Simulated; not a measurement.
# The cost of calculations on Sr2HgPb

The system is a crystal of composition Sr2HgPb. A relaxation of cell and atoms at the r²SCAN level (4 atoms, 8×8×8 k mesh) finished in 50 s, on 1 thread of an Arm Neoverse V1.

Starting cell: 4 atoms, space group Fm-3m, edges of 5.733 Å, angles of 60°, 33.31 Å³ per atom. Relaxations of cell and atoms, computed with an electronic-structure code. Settings: an 8×8×8 k mesh; no spin polarisation.
- PBE (plane waves to 420 eV with PAW): 33 s on 1 thread of an Intel Xeon Platinum 8259CL (Cascade Lake); relaxed volume 34.01 Å³/atom, gap 0.12 eV
- r²SCAN (plane waves to 500 eV with PAW): 50 s on 1 thread of an Arm Neoverse V1; relaxed volume 33.18 Å³/atom, gap 0.34 eV

No ratio is drawn from the two times, since the runs differ in hardware and settings.

The r²SCAN run was launched with `dft run input.yaml --threads 1 --pin off --max-ram 2560MiB --backend cpu --events-out ev --progress --plain --runs-dir out`.

Each time is the wall time of a single run on a host shared with other jobs, which makes it rough. The times of the program are those of a development build of December 2026. Gaps are read on the k mesh, which can miss the band edges. Results belong to these settings; their convergence is not shown here.
